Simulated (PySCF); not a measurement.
# C3H6NO: results and run times by method

C3H6NO (SMILES C=CC([NH3+])=O) has 11 atoms, and is taken here with a charge of +1 and with spin multiplicity 1. A run at the ωB97X-D3(BJ)/def2-TZVP level (191 basis functions) took 7.0 s in PySCF, on 1 thread of an Arm Neoverse V2. Every run below took under ten seconds.

Neighbour distances include: C–O 1.18 Å, C–N 1.57 Å, C–C 1.34 to 1.45 Å, N–H 1.03 Å. Single points, computed with PySCF 2.14.0 (with in-house routines). Settings: density fitting. Each one ran with 1 thread of an Arm Neoverse V2.

| Method | Basis | Energy (hartree) | HOMO–LUMO gap (eV) | Wall time | Notes |
| --- | --- | --- | --- | --- | --- |
| OPBE | 6-311++G(2d,2p) (195 functions) | −247.70160 | 4.20 | 9.0 s | continuum solvent, acetone |
| ωB97X-D3(BJ) | def2-TZVP (191 functions) | −247.90418 | 10.86 | 7.0 s | continuum solvent, dichloromethane |

No cost ratio is given, since the runs differ in settings.

Times are wall-clock times, each measured once on a shared host, where other jobs can slow it. The results hold for the settings shown, and need not be converged.
